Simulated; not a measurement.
# The cost of calculations on BSiH6S

BSiH6S (SMILES B[SiH2][SH2+]) has 9 atoms, and is taken here with a charge of +1 and with spin multiplicity 1. A run at the CCSD(T)/def2-TZVPP level (199 basis functions) needed 35 s, on 2 threads of an Arm Neoverse V1. Every run below took under a minute.

Neighbour distances include: Si–S 2.31 Å, B–Si 2.01 Å, S–H 1.35 Å, Si–H 1.48 Å. Single points, computed with an electronic-structure code. Settings: def2-TZVPP (199 functions). Each one ran with 2 threads of an Arm Neoverse V1.

| Method | Energy (hartree) | Correlation energy (hartree) | HOMO–LUMO gap (eV) | Wall time | Notes |
| --- | --- | --- | --- | --- | --- |
| PBE-D4 | −715.48581 | – | – | 2.1 s |  |
| r²SCAN-D4 | −715.78298 | – | – | 4.1 s |  |
| B3LYP-D4 | −715.91916 | – | – | 2.8 s |  |
| PBE0-D4 | −715.56002 | – | 6.48 | 2.9 s |  |
| ωB97M-V | −715.78181 | – | – | 8.0 s |  |
| CCSD(T) | −714.86487 | −0.47193 | – | 35 s | 11 frozen orbitals |

At the same numerical settings on the same kind of machine, r²SCAN-D4 took about 1.9 times as long as PBE-D4, ωB97M-V about 3.8 times and CCSD(T) about 16 times.

The CCSD(T) run was launched with `dft run in.yaml --threads 2 --pin off --events-out ev --progress --plain --max-ram 4352MiB`.

Times are wall-clock times, each measured once on a shared host, where other jobs can slow it. The times of the program are those of a development build of December 2026. Unless noted, its times include a search for a lower state from other starts. Results belong to these settings; their convergence is not shown here.
